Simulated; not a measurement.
# What HF and r²SCAN cost for NSO2F

NSO2F (SMILES O=[N+]([O-])SF) has 5 atoms, and is taken here as neutral and with spin multiplicity 1. A run at the r²SCAN-D4/def2-SVP level (74 basis functions) finished in 1.1 s, on 2 threads of an Arm Neoverse V1. Every run below took under ten seconds.

Neighbour distances: S–F 1.62 Å, N–S 1.79 Å, N–O 1.19 to 1.20 Å. Single points, computed with an electronic-structure code. Each run used 2 threads of an Arm Neoverse V1.
- r²SCAN-D4 (def2-SVP, 74 functions; no search from other starts): 1.1 s; energy −702.56650 hartree
- HF (STO-3G, 29 functions): 0.12 s; energy −692.42447 hartree

No cost ratio is given, since the runs differ in settings.

The r²SCAN-D4/def2-SVP run was launched with `dft run input.yaml --threads 2 --pin off --max-ram 4350MiB --events-out events.jsonl --progress --plain --runs-dir runs`.

Each time is the wall time of a single run on a host shared with other jobs, which makes it rough. The times of the program are those of a development build of December 2026. Unless noted, its times include a search for a lower state from other starts. The results hold for the settings shown, and need not be converged.
